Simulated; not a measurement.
# MoGa2O4 at 2 levels of theory: results, times and hardware

The system is a crystal of composition MoGa2O4. A run at the r²SCAN level (7 atoms, 12×12×4 k mesh) finished in 45 s, on 1 thread of an Intel Xeon Platinum 8259CL (Cascade Lake). Every run below took under a minute.

Cell: 7 atoms, space group P-3m1, edges of 3.058, 3.058 and 11.276 Å, angles of 90°, 90° and 120°, 13.05 Å³ per atom. Single points with forces and stress, run with an electronic-structure code. Settings: no spin polarisation. Hardware for each run: 1 thread of an Intel Xeon Platinum 8259CL (Cascade Lake).

| Method | Basis | k mesh | Gap (eV) | Pressure (GPa) | Largest force (eV/Å) | Wall time |
| --- | --- | --- | --- | --- | --- | --- |
| PBE | PAW, 420 eV | 12×12×2 | none | 0.1 | 0.007 | 13 s |
| r²SCAN | PAW, 500 eV | 12×12×4 | none | −5.5 | 0.517 | 45 s |

No ratio is drawn from the two times, since the runs differ in settings.

The r²SCAN run was launched with `dft run input.yaml --threads 1 --pin off --max-ram 2560MiB --backend cpu --events-out ev --progress --plain --runs-dir out`.

Times are wall-clock times, each measured once on a host shared with other jobs, which makes it rough. The program was a development build of December 2026, and later builds may differ in speed. The results hold for the settings shown, and need not be converged.
